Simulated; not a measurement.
# The cost of calculations on GePHS

GePHS has 4 atoms, and is taken here as neutral and with spin multiplicity 3, which need not be its ground state. A run at the CCSD(T)/cc-pVDZ level (68 basis functions) took 15 s, on 1 thread of an Intel Xeon at 2.5 GHz. Every run below took under five minutes.

Neighbour distances: Ge–S 2.18 Å, Ge–P 2.01 Å, S–H 1.35 Å. Single points, computed with an electronic-structure code. Settings: cc-pVDZ (68 functions). Each one ran with 1 thread of an Intel Xeon at 2.5 GHz.

| Method | Energy (hartree) | Correlation energy (hartree) | Dipole (D) | Wall time | Notes |
| --- | --- | --- | --- | --- | --- |
| BLYP | −2817.06914 | – | – | 23 s | unrestricted |
| PBE | −2816.37283 | – | – | 23 s | unrestricted |
| HF | −2814.09464 | – | – | 89 s | unrestricted |
| B3LYP | −2817.08719 | – | – | 63 s | unrestricted |
| PBE0 | −2816.48208 | – | 1.47 | 71 s | unrestricted; also forces |
| B2PLYP | −2816.31526 | – | – | 37 s | 24 frozen orbitals; unrestricted |
| MP2 | −2814.40505 | −0.31743 | – | 86 s | 19 frozen orbitals; restricted open-shell; also forces |
| RPA@PBE | −2814.57698 | −0.54378 | – | 39 s | 24 frozen orbitals; unrestricted |
| CCSD(T) | −2814.43950 | −0.35188 | – | 15 s | 24 frozen orbitals; restricted open-shell; no search from other starts |

No ratio to PBE is drawn for the higher levels, because of different settings or searches for a lower state. A busy host probably lengthened the run of HF.

The CCSD(T) run was launched with `dft run in.yaml --threads 1 --pin off --events-out ev --progress --plain --max-ram 2393MiB`.

Times are wall-clock times, each measured once on a shared host, where other jobs can slow it. The program was a development build of December 2026, and later builds may differ in speed. Unless noted, its times include a search for a lower state from other starts. The results hold for the settings shown, and need not be converged.
